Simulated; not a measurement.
# Timings for Cd8Te5Se3: PBEsol and HSE06

The system is a periodic cell of composition Cd8Te5Se3. A run at the HSE06 level (64 atoms, 1×1×1 shifted k mesh) needed 75 s, on one NVIDIA H100 GPU and 11 threads of an AMD EPYC 7R13 (Zen 3). Every run below took under five minutes.

Cell: 64 atoms, edges of 12.671 Å, angles of 90°, 31.79 Å³ per atom. Single point with forces, populations and analysis of states, run with an electronic-structure code. Settings: plane waves to 420 eV with PAW; a 1×1×1 shifted k mesh; no spin polarisation; symmetry off. HSE06 took 75 s on one NVIDIA H100 GPU and 11 threads of an AMD EPYC 7R13 (Zen 3). Result: gap 2.44 eV, largest force 0.016 eV/Å.

Starting cell: 64 atoms, space group P1, edges of 12.668 Å, angles of 90°, 31.76 Å³ per atom. Relaxation of the atoms and part of the cell, computed with an electronic-structure code. Further output: populations. Settings: plane waves to 420 eV with PAW; a 1×1×1 shifted k mesh; no spin polarisation; symmetry off. PBEsol took 11 s on one NVIDIA H100 GPU and 11 threads of an AMD EPYC 7R13 (Zen 3). Result: relaxed volume 31.79 Å³/atom, gap 1.54 eV.

The HSE06 run was launched with `dft run in.yaml --threads 11 --pin off --max-ram 154850MiB --runs-dir r --events-out ev --progress --plain --backend cuda --devices 0, --max-vram 75GiB`.

Times are wall-clock times, each measured once on a host shared with other jobs, which makes it rough. Other jobs may have used the GPU too. The program was a development build of December 2026, and later builds may differ in speed. Gaps are read on the k mesh, which can miss the band edges. The results hold for the settings shown, and need not be converged.
